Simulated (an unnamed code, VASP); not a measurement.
# What r²SCAN cost for Ti4In6Se6S8

The system is an interface cell of composition Ti4In6Se6S8. A run at the r²SCAN+rVV10 level (24 atoms, 6×6×1 k mesh) needed 4.8 min in the unnamed code, on 4 threads of an Intel Xeon Platinum 8559C (Emerald Rapids).

Cell: 24 atoms, edges of 6.888, 6.888 and 26.420 Å, angles of 90°, 90° and 120°. Single point with forces and fields on a grid, run with the unnamed code. Settings: plane waves to 500 eV with PAW (an earlier set); a 6×6×1 k mesh; no spin polarisation. r²SCAN+rVV10 took 4.8 min on 4 threads of an Intel Xeon Platinum 8559C (Emerald Rapids). Result: gap 0.46 eV, largest force 0.006 eV/Å.

Another structure of this composition: 24 atoms, edges of 6.741, 6.741 and 26.420 Å, angles of 90°, 90° and 120°. Single point with forces, stress and fields on a grid, computed with VASP 6.6.1. Settings: plane waves to 400 eV with PAW (In_d, S, Se, Ti_sv); a 6×6×1 k mesh; no spin polarisation; PBEsol-D3(BJ). Result: gap 0.11 eV, largest force 0.023 eV/Å.

The r²SCAN+rVV10 run was launched with `dft run input.yaml --threads 4 --pin off --max-ram 12288MiB --backend cpu --events-out ev --progress --plain --runs-dir out`.

Each time is the wall time of a single run on a shared host, where other jobs can slow it. The times of the unnamed code are those of a development build of December 2026. Gaps lie between the cell's highest filled and lowest empty level on the k mesh. Results belong to these settings; their convergence is not shown here.
